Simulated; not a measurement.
What PBE and CCSDT(Q) cost for CH2Zr

CH2Zr has 4 atoms, and is taken here as neutral and with spin multiplicity 3, which need not be its ground state. A run at the CCSDT(Q)/def2-TZVPP level (115 basis functions) needed 98 s, on one NVIDIA H100 GPU and 2 threads of an AMD EPYC 7R13 (Zen 3). Every run below took under five minutes.

Neighbour distances: Zr–C 1.96 Å, C–H 1.09 Å. Single points, computed with an electronic-structure code. Settings: core potential.

Method           Basis                       Energy (hartree)  Correlation energy (hartree)  Wall time  Hardware                                            Notes
PBE              def2-TZVPP (115 functions)  −86.18423         –                             17 s       1 × NVIDIA H100 + 2 threads, AMD EPYC 7R13 (Zen 3)  unrestricted
r²SCAN           def2-TZVPP (115 functions)  −86.22353         –                             13 s       1 × NVIDIA H100 + 2 threads, AMD EPYC 7R13 (Zen 3)  unrestricted
HF               def2-TZVPP (115 functions)  −85.45066         –                             18 s       1 thread, AMD EPYC 7R13 (Zen 3)                     unrestricted
B3LYP            def2-TZVPP (115 functions)  −86.24494         –                             9.5 s      1 × NVIDIA H100 + 2 threads, AMD EPYC 7R13 (Zen 3)  unrestricted
HSE06            def2-TZVPP (115 functions)  −86.15812         –                             13 s       1 × NVIDIA H100 + 2 threads, AMD EPYC 7R13 (Zen 3)  unrestricted
PBE0             def2-TZVPP (115 functions)  −86.16125         –                             10 s       1 × NVIDIA H100 + 2 threads, AMD EPYC 7R13 (Zen 3)  unrestricted
B2PLYP           def2-TZVPP (115 functions)  −86.02603         –                             15 s       1 × NVIDIA H100 + 2 threads, AMD EPYC 7R13 (Zen 3)  5 frozen orbitals; unrestricted
RPA@PBE          def2-TZVPP (115 functions)  −85.87620         −0.45687                      16 s       1 × NVIDIA H100 + 2 threads, AMD EPYC 7R13 (Zen 3)  5 frozen orbitals; unrestricted
MRCISD+Q(10,10)  def2-SVP (55 functions)     −85.61934         –                             81 s       1 thread, Arm Neoverse V1                           frozen core; restricted open-shell
CCSD(T)          def2-TZVPP (115 functions)  −85.72362         −0.27296                      43 s       1 × NVIDIA H100 + 2 threads, AMD EPYC 7R13 (Zen 3)  5 frozen orbitals; unrestricted
CCSDT(Q)         def2-TZVPP (115 functions)  −85.72704         −0.27638                      98 s       1 × NVIDIA H100 + 2 threads, AMD EPYC 7R13 (Zen 3)  5 frozen orbitals; unrestricted

No ratio to PBE/def2-TZVPP is drawn for the higher levels, because of different hardware or settings or searches for a lower state. ⟨S²⟩ of the unrestricted determinant reaches 2.39, against 2.00 for a pure spin state. CCSDT(Q)/def2-TZVPP lies 3.42 millihartree below CCSD(T)/def2-TZVPP. The T1 diagnostic reaches 0.082, so coupled cluster is less dependable here than usual. A busy host probably lengthened several of these runs.

Another geometry was used too. Neighbour distances: Zr–C 2.19 Å, C–H 1.10 Å. Single points, run with an electronic-structure code. Settings: def2-SVP (55 functions); core potential. Each one ran with 1 thread of an Arm Neoverse V1.

Method  Energy (hartree)  Correlation energy (hartree)  Wall time  Notes
PBE     −86.10893         –                             21 s       unrestricted
MP2     −85.55100         −0.17649                      6.5 s      5 frozen orbitals; restricted open-shell; also forces

No ratio is drawn from the two times, since the runs differ in settings.

The CCSDT(Q)/def2-TZVPP run was launched with:
    dft run in.yaml --threads 2 --pin off --events-out ev --progress --plain --max-ram 24576MiB --backend cuda --devices 0, --max-vram 18GiB

Times are wall-clock times, each measured once on a shared host, where other jobs can slow it. Other jobs may have used the GPU too. The times of the program are those of a development build of December 2026. Unless noted, its times include a search for a lower state from other starts. Results belong to these settings; their convergence is not shown here.
